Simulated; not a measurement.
C2HFTe at 2 levels of theory: results, times and hardware

C2HFTe has 5 atoms, and is taken here as neutral and with spin multiplicity 1. A run at the r²SCAN-D4/def2-SVP level (73 basis functions) needed 2.7 s, on 1 thread of an Arm Neoverse V1. Every run below took under ten seconds.

Neighbour distances: C–Te 1.99 Å, C–C 1.24 Å, F–H 1.00 Å. No bond of normal length joins C2Te and HF, which come within 1.57 Å. Single points, computed with an electronic-structure code. Each run used 1 thread of an Arm Neoverse V1.

Method     Basis                    Energy (hartree)  Wall time  Notes
r²SCAN-D4  def2-SVP (73 functions)  −444.33122        2.7 s      no search from other starts; core potential
HF         STO-3G (43 functions)    −6720.23705       0.97 s

No cost ratio is given, since the runs differ in settings.

The r²SCAN-D4/def2-SVP run was launched with:
    dft run input.yaml --threads 1 --pin off --max-ram 2610MiB --events-out events.jsonl --progress --plain --runs-dir runs

Each time is the wall time of a single run on a host shared with other jobs, which makes it rough. The program was a development build of December 2026, and later builds may differ in speed. Unless noted, its times include a search for a lower state from other starts. The results hold for the settings shown, and need not be converged.
